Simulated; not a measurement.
# BaSr3O4: results and run times by method

The system is a crystal of composition BaSr3O4. A relaxation of cell and atoms at the r²SCAN+rVV10 level (8 atoms, 6×6×6 k mesh) finished in 94 s, on 4 threads of an Arm Neoverse V2.

Starting cell: 8 atoms, space group R3m, edges of 13.230 Å, angles of 17.2°, 22.15 Å³ per atom. Relaxation of cell and atoms, run with an electronic-structure code. Settings: plane waves to 500 eV with PAW; a 6×6×6 k mesh; no spin polarisation. r²SCAN+rVV10 took 94 s on 4 threads of an Arm Neoverse V2. Result: relaxed volume 22.49 Å³/atom, gap 2.69 eV.

Starting cell: 8 atoms, space group R3m, edges of 12.523 Å, angles of 17.3°, 18.90 Å³ per atom. Relaxation of cell and atoms, run with an electronic-structure code. Further output: fields on a grid. Settings: plane waves to 420 eV with PAW; a 6×6×6 k mesh; no spin polarisation. PBEsol took 59 s on 4 threads of an Arm Neoverse V2. Result: relaxed volume 22.15 Å³/atom, gap 2.33 eV.

The r²SCAN+rVV10 run was launched with `dft run input.yaml --threads 4 --pin off --max-ram 4608MiB --backend cpu --events-out ev --progress --plain --runs-dir out`.

Times are wall-clock times, each measured once on a host shared with other jobs, which makes it rough. The times of the program are those of a development build of December 2026. Gaps are read on the k mesh, which can miss the band edges. Results belong to these settings; their convergence is not shown here.
